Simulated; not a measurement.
# C8H10O: results and run times by method

C8H10O has 19 atoms, and is taken here with a charge of +1 and with spin multiplicity 2. A run at the B2PLYP/def2-TZVPP level needed 54 s, on 8 threads of an Arm Neoverse N1. Every run below took under five minutes.

Neighbour distances: C–O 1.39 Å, C–C 1.36 to 1.54 Å, O–H 0.96 Å, C–H 1.08 to 1.10 Å. Single points, computed with an electronic-structure code. Settings: def2-TZVPP; unrestricted. Each run used 8 threads of an Arm Neoverse N1.

| Method | Energy (hartree) | Wall time | Notes |
| --- | --- | --- | --- |
| LDA | −382.49910 | 12 s |  |
| PBE-D4 | −385.44934 | 21 s |  |
| r²SCAN-D4 | −385.70976 | 42 s |  |
| B3LYP-D4 | −385.96054 | 36 s |  |
| PBE0-D4 | −385.48137 | 35 s |  |
| ωB97M-V | −385.76092 | 2.3 min |  |
| B2PLYP | −385.59003 | 54 s | 9 frozen orbitals |

No ratio to PBE-D4 is drawn for the higher levels, because of searches for a lower state.

The B2PLYP run was launched with `dft run input.yaml --threads 8 --pin off --max-ram 22528MiB --backend cpu --events-out ev --progress --plain --runs-dir out`.

Times are wall-clock times, each measured once on a host shared with other jobs, which makes it rough. The times of the program are those of a development build of December 2026. Unless noted, its times include a search for a lower state from other starts. The results hold for the settings shown, and need not be converged.
